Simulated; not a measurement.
# Timings for Zr2Cl8: PBE, CCSD(T) and more

Zr2Cl8 has 10 atoms, and is taken here as neutral and with spin multiplicity 1. A run at the CCSD(T)/def2-TZVPP level needed 44 s, on one NVIDIA H100 GPU and 4 threads of an AMD EPYC 7R13 (Zen 3). Every run below took under a minute.

Neighbour distances: Zr–Zr 4.10 Å, Zr–Cl 2.32 to 2.70 Å. Single points, computed with an electronic-structure code. Settings: def2-TZVPP; core potential. Each run used one NVIDIA H100 GPU and 4 threads of an AMD EPYC 7R13 (Zen 3).

| Method | Energy (hartree) | Dipole (D) | Wall time | Notes |
| --- | --- | --- | --- | --- |
| LDA | −3764.42246 | 0.02 | 4.8 s | also forces |
| PBE-D4 | −3775.04721 | 0.03 | 6.4 s | also forces |
| B97M-V | −3775.58961 | 0.03 | 9.4 s | also forces |
| r²SCAN-D4 | −3776.32980 | 0.03 | 6.7 s | also forces |
| B3LYP-D4 | −3776.67426 | 0.03 | 6.2 s | also forces |
| PBE0-D4 | −3775.28317 | 0.03 | 5.7 s | also forces |
| ωB97M-V | −3776.16270 | 0.03 | 11 s | also forces |
| PBE-QIDH | −3774.49347 | – | 7.2 s |  |
| MP2 | −3772.06673 | – | 9.6 s |  |
| CCSD(T) | −3772.27109 | – | 44 s |  |

No ratio to PBE-D4 is drawn for the higher levels, because of different settings or a GPU on a shared host.

Times are wall-clock times, each measured once on a host shared with other jobs, which makes it rough. Other jobs may have used the GPU too. The program was a development build of December 2026, and later builds may differ in speed. Unless noted, its times include a search for a lower state from other starts. Results belong to these settings; their convergence is not shown here.
